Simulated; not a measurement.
# How long does B3LYP take for C11H8O2?

C11H8O2 (SMILES O=C(O)c1ccc2ccccc2c1) has 21 atoms, and is taken here as neutral and with spin multiplicity 3, which need not be its ground state. A run at the B3LYP-D4/def2-TZVP level (451 basis functions) took 93 s, on 4 threads of an Arm Neoverse V1.

Neighbour distances: C–O 1.20 to 1.35 Å, C–C 1.36 to 1.48 Å, O–H 0.97 Å, C–H 1.08 Å. Single point, computed with an electronic-structure code. Settings: def2-SVPD (330 functions); unrestricted. B97 took 48 s on one NVIDIA H100 GPU and 5 threads of an AMD EPYC 7R13 (Zen 3). Result: energy −573.78279 hartree.

Another geometry was used too. Neighbour distances: C–O 1.21 to 1.36 Å, C–C 1.37 to 1.48 Å, O–H 0.97 Å, C–H 1.08 Å. Single point with forces, computed with an electronic-structure code. Settings: def2-TZVP (451 functions); unrestricted. B3LYP-D4 took 93 s on 4 threads of an Arm Neoverse V1. Result: energy −574.62356 hartree, dipole 3.40 D.

The B3LYP-D4/def2-TZVP run was launched with `dft run input.yaml --threads 4 --pin off --max-ram 11264MiB --backend cpu --events-out ev --progress --plain --runs-dir out`.

Each time is the wall time of a single run on a host shared with other jobs, which makes it rough. Other jobs may have used the GPU too. The program was a development build of December 2026, and later builds may differ in speed. Unless noted, its times include a search for a lower state from other starts. The results hold for the settings shown, and need not be converged.
